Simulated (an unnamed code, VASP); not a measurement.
# How long does r²SCAN take for ScB2?

The system is a crystal of composition ScB2. A run at the r²SCAN level (6 atoms, 7×7×7 k mesh) took 3.2 min in VASP, with 1 MPI rank on an AMD EPYC 9R45 (Zen 5).

Cell: 6 atoms, space group Fd-3m, edges of 4.332 Å, angles of 60°, 9.58 Å³ per atom. Single points, computed with VASP 6.6.1. Settings: no spin polarisation.
- PBEsol (plane waves to 500 eV with PAW (B, Sc_sv); 8×8×8 mesh; also fields on a grid): 29 s with 1 MPI rank on an Intel Xeon Platinum 8488C (Sapphire Rapids); no gap, pressure −4.5 GPa
- r²SCAN (plane waves to 910 eV with PAW (B_h, Sc_sv); 7×7×7 mesh): 3.2 min with 1 MPI rank on an AMD EPYC 9R45 (Zen 5); no gap, pressure −0.1 GPa

No ratio is drawn from the two times, since the runs differ in hardware and settings. The time of r²SCAN includes a first step with PBE, which took 40 s.

Starting cell: 6 atoms, space group Fd-3m, edges of 4.682 Å, angles of 60°, 12.10 Å³ per atom. Relaxation of cell and atoms, computed with the unnamed code. Settings: plane waves to 500 eV with PAW; a 6×6×6 k mesh; no spin polarisation; r²SCAN. Result: relaxed volume 9.52 Å³/atom, no gap.

Each step of the r²SCAN (VASP) run was launched with `mpirun -np 1 vasp_std > vasp.out`.

Each time is the wall time of a single run on a host shared with other jobs, which makes it rough. The unnamed code was a development build of December 2026. The results hold for the settings shown, and need not be converged.
